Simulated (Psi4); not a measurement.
What BHandH and CCSD cost for C2H3P

C2H3P (SMILES C1=CP1) has 6 atoms, and is taken here as neutral and with spin multiplicity 1. A run at the CCSD/6-31G* level (55 basis functions) finished in 17 s in Psi4, on 1 thread of an AMD EPYC 7R43 (Zen 3). Every run below took under a minute.

Neighbour distances: C–P 1.84 Å, C–C 1.30 Å, P–H 1.42 Å, C–H 1.07 Å. Single points, run with Psi4 1.11. Settings: 6-31G* (55 functions); Cartesian functions.

Method  Energy (hartree)  Correlation energy (hartree)  HOMO–LUMO gap (eV)  Dipole (D)  Wall time  Hardware                                        Notes
BHandH  −417.72193        –                             8.87                1.58        3.3 s      1 thread, Intel Xeon Platinum 8375C (Ice Lake)  density fitting
CCSD    −418.51364        −0.40756                      –                   –           17 s       1 thread, AMD EPYC 7R43 (Zen 3)                 no frozen orbitals

No ratio is drawn from the two times, since the runs differ in hardware and settings.

The CCSD run was launched with:
    python job.py

Times are wall-clock times, each measured once on a shared host, where other jobs can slow it. The results hold for the settings shown, and need not be converged.
